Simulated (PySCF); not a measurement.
# The cost of calculations on C2H8SSi2

C2H8SSi2 (SMILES CC(=S)[SiH2][SiH3]) has 13 atoms, and is taken here as neutral and with spin multiplicity 1. An NMR calculation at the PBE0/aug-pcSseg-1 level (223 basis functions) finished in 35 s in PySCF, on 1 thread of an Arm Neoverse V2.

Neighbour distances include: Si–Si 2.32 Å, C–S 1.63 Å, Si–C 1.90 Å, C–C 1.49 Å. NMR calculations with field gradients, computed with PySCF 2.14.0 (with in-house routines). Settings: density fitting. Hardware for each run: 1 thread of an Arm Neoverse V2.

| Method | Basis | Mean C shielding (ppm) | Mean H shielding (ppm) | HOMO–LUMO gap (eV) | Wall time | Notes |
| --- | --- | --- | --- | --- | --- | --- |
| PBE0 | aug-pcSseg-1 (223 functions) | −9.8 | 27.70 | 3.95 | 35 s | continuum solvent, chloroform; also a triplet excitation |
| ωB97X | pcSseg-1 (146 functions) | −4.9 | 28.07 | 8.34 | 22 s |  |

No ratio is drawn from the two times, since the runs differ in settings.

Times are wall-clock times, each measured once on a host shared with other jobs, which makes it rough. Results belong to these settings; their convergence is not shown here.
